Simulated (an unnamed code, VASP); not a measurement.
# How long does r²SCAN take for AlOBr?

The system is a crystal of composition AlOBr. A relaxation of cell and atoms at the r²SCAN+rVV10 level (6 atoms, 12×12×2 k mesh) took 79 s in the unnamed code, on 2 threads of an Arm Neoverse V1.

Starting cell: 6 atoms, space group P6_3mc, edges of 3.145, 3.145 and 11.561 Å, angles of 90°, 90° and 120°, 16.51 Å³ per atom. Relaxation of cell and atoms, run with the unnamed code. Further output: fields on a grid. Settings: plane waves to 500 eV with PAW; a 12×12×2 k mesh; no spin polarisation. r²SCAN+rVV10 took 79 s on 2 threads of an Arm Neoverse V1. Result: relaxed volume 15.60 Å³/atom, gap 2.04 eV.

The cell is the same as at the start above. Single point with forces and stress, computed with VASP 6.6.1. Settings: plane waves to 600 eV with PAW (Al, Br, O); a 6×6×2 k mesh; no spin polarisation; PBEsol. Result: gap 1.49 eV, pressure 0.0 GPa, largest force 0.016 eV/Å.

The r²SCAN+rVV10 run was launched with `dft run input.yaml --threads 2 --pin off --max-ram 2211MiB --backend cpu --events-out ev --progress --plain --runs-dir out`.

Each time is the wall time of a single run on a host shared with other jobs, which makes it rough. The times of the unnamed code are those of a development build of December 2026. Gaps are read on the k mesh, which can miss the band edges. The results hold for the settings shown, and need not be converged.
